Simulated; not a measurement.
# The cost of calculations on C3H9Sn

C3H9Sn (SMILES C[CH](C)[SnH2]) has 13 atoms, and is taken here as neutral and with spin multiplicity 2. A run at the r²SCAN-D4/def2-SVP level (113 basis functions) needed 5.1 s, on 2 threads of an Arm Neoverse V2. Every run below took under ten seconds.

Neighbour distances: Sn–C 2.37 Å, C–C 1.50 Å, Sn–H 1.79 Å, C–H 1.09 Å. Single points, computed with an electronic-structure code. Settings: unrestricted. Hardware for each run: 2 threads of an Arm Neoverse V2.
- r²SCAN-D4 (def2-SVP, 113 functions; no search from other starts; core potential): 5.1 s; energy −333.88214 hartree
- HF (STO-3G, 51 functions): 0.71 s; energy −6080.69831 hartree

No cost ratio is given, since the runs differ in settings.

The r²SCAN-D4/def2-SVP run was launched with `dft run input.yaml --threads 2 --pin off --max-ram 4350MiB --events-out events.jsonl --progress --plain --runs-dir runs`.

Times are wall-clock times, each measured once on a host shared with other jobs, which makes it rough. The program was a development build of December 2026, and later builds may differ in speed. Unless noted, its times include a search for a lower state from other starts. The results hold for the settings shown, and need not be converged.
